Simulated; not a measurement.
# GaB7 at 6 levels of theory: results, times and hardware

GaB7 has 8 atoms, and is taken here as neutral and with spin multiplicity 1. A run at the CCSD(T)/def2-SVP level (130 basis functions) needed 16 s, on 4 threads of an Arm Neoverse V2, building on an earlier run. Every run below took under a minute.

Neighbour distances: B–B 1.56 Å. No bond of normal length joins Ga and B7, which come within 2.75 Å. Single points, computed with an electronic-structure code. Settings: no search from other starts; started from an earlier run. Each one ran with 4 threads of an Arm Neoverse V2.

| Method | Basis | Energy (hartree) | Correlation energy (hartree) | HOMO–LUMO gap (eV) | Dipole (D) | Wall time | Notes |
| --- | --- | --- | --- | --- | --- | --- | --- |
| PBE-D4 | def2-TZVP (265 functions) | −2097.99512 | – | 0.22 | 0.63 | 3.6 s | also forces |
| r²SCAN-D4 | def2-TZVP (265 functions) | −2098.40961 | – | 0.46 | – | 5.5 s |  |
| HSE06-D4 | def2-TZVP (265 functions) | −2098.02994 | – | 1.04 | – | 4.4 s |  |
| LC-ωPBE | def2-TZVP (265 functions) | −2098.01701 | – | 6.05 | – | 6.5 s |  |
| PBE0-D4 | def2-TZVP (265 functions) | −2098.04103 | – | 1.79 | – | 4.2 s |  |
| CCSD(T) | def2-SVP (130 functions) | −2096.09324 | −0.83701 | – | – | 16 s | 16 frozen orbitals |

No ratio to PBE-D4/def2-TZVP is drawn for the higher levels, since the runs differ in settings.

The CCSD(T)/def2-SVP run was launched with `dft run in.yaml --threads 4 --pin off --events-out ev --progress --plain --max-ram 4787MiB`.

Each time is the wall time of a single run on a shared host, where other jobs can slow it. The program was a development build of December 2026, and later builds may differ in speed. The results hold for the settings shown, and need not be converged.
